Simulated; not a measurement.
# The cost of calculations on C2H4ClMg

C2H4ClMg (SMILES [Cl][Mg]1[CH2][CH2]1) has 8 atoms, and is taken here as neutral and with spin multiplicity 2. A run at the CCSD(T)/def2-SVP level (84 basis functions) finished in 14 s, on 2 threads of an Arm Neoverse V1. Every run below took under a minute.

Neighbour distances: Mg–Cl 2.21 Å, Mg–C 2.21 Å, C–C 1.45 Å, C–H 1.10 Å. Single points, run with an electronic-structure code. Settings: unrestricted. Hardware for each run: 2 threads of an Arm Neoverse V1.
- PBE0 (def2-TZVPD, 191 functions; also forces): 8.1 s; energy −738.60785 hartree, dipole 2.88 D
- MP2 (def2-TZVPP, 192 functions; 8 frozen orbitals): 5.1 s; energy −737.96492 hartree, correlation energy −0.71920 hartree
- CCSD(T) (def2-SVP, 84 functions; 8 frozen orbitals): 14 s; energy −737.42441 hartree, correlation energy −0.49496 hartree

No ratio to PBE0/def2-TZVPD is drawn for MP2/def2-TZVPP or CCSD(T)/def2-SVP, since the runs differ in settings.

The CCSD(T)/def2-SVP run was launched with `dft run input.yaml --threads 2 --pin off --max-ram 4350MiB --events-out events.jsonl --progress --plain --runs-dir runs`.

Times are wall-clock times, each measured once on a shared host, where other jobs can slow it. The times of the program are those of a development build of December 2026. Unless noted, its times include a search for a lower state from other starts. The results hold for the settings shown, and need not be converged.
